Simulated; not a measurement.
# The cost of calculations on Ga2S

Ga2S has 3 atoms, and is taken here with a charge of +1 and with spin multiplicity 2. A run at the CCSDT(Q)/cc-pVDZ level (72 basis functions) needed 79 s, on 1 thread of an Arm Neoverse V1. Every run below took under five minutes.

Neighbour distances: Ga–S 2.26 Å. Single points, computed with an electronic-structure code. Settings: cc-pVDZ (72 functions); unrestricted. Each one ran with 1 thread of an Arm Neoverse V1.

| Method | Energy (hartree) | Correlation energy (hartree) | Wall time | Notes |
| --- | --- | --- | --- | --- |
| LDA | −4240.19809 | – | 3.8 s |  |
| PBE | −4246.87846 | – | 7.0 s |  |
| r²SCAN | −4247.56303 | – | 22 s |  |
| HF | −4243.78294 | – | 8.5 s |  |
| B3LYP | −4247.74463 | – | 7.0 s |  |
| PBE0 | −4246.97901 | – | 7.5 s |  |
| ωB97M-V | −4247.39901 | – | 37 s |  |
| B2PLYP | −4246.65980 | – | 26 s | 33 frozen orbitals |
| RPA@PBE | −4244.09966 | −0.36433 | 12 s | 33 frozen orbitals |
| BCCD | −4244.00747 | −0.22453 | 31 s | 33 frozen orbitals |
| CCSD(T) | −4244.01821 | −0.23527 | 31 s | 33 frozen orbitals |
| CCSDT(Q) | −4244.02066 | −0.23772 | 79 s | 33 frozen orbitals |

No ratio to PBE is drawn for the higher levels, because of searches for a lower state. CCSDT(Q) lies 2.45 millihartree below CCSD(T).

The CCSDT(Q) run was launched with `dft run in.yaml --threads 1 --pin off --events-out ev --progress --plain --max-ram 2393MiB`.

Each time is the wall time of a single run on a shared host, where other jobs can slow it. The program was a development build of December 2026, and later builds may differ in speed. Unless noted, its times include a search for a lower state from other starts. Results belong to these settings; their convergence is not shown here.
